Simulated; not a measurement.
# Sr2CdTe3 at 2 levels of theory: results, times and hardware

The system is a crystal of composition Sr2CdTe3. A run at the r²SCAN level (6 atoms, 8×8×8 k mesh) took 45 s, on 2 threads of an Arm Neoverse V1. Every run below took under a minute.

Cell: 6 atoms, space group I4/mmm, edges of 10.252 Å, angles of 153.9°, 153.9° and 37.3°, 34.77 Å³ per atom. Single points with forces, stress and bands on a path, computed with an electronic-structure code. Settings: an 8×8×8 k mesh; no spin polarisation. Each one ran with 2 threads of an Arm Neoverse V1.

| Method | Basis | Gap (eV) | Pressure (GPa) | Largest force (eV/Å) | Wall time |
| --- | --- | --- | --- | --- | --- |
| PBE | PAW, 420 eV | 0.45 | 0.4 | 0.034 | 23 s |
| r²SCAN | PAW, 500 eV | 0.85 | 0.0 | 0.002 | 45 s |

No ratio is drawn from the two times, since the runs differ in settings.

The r²SCAN run was launched with `dft run input.yaml --threads 2 --pin off --max-ram 3686MiB --backend cpu --events-out ev --progress --plain --runs-dir out`.

Each time is the wall time of a single run on a shared host, where other jobs can slow it. The program was a development build of December 2026, and later builds may differ in speed. Gaps are read on the k mesh, which can miss the band edges. Results belong to these settings; their convergence is not shown here.
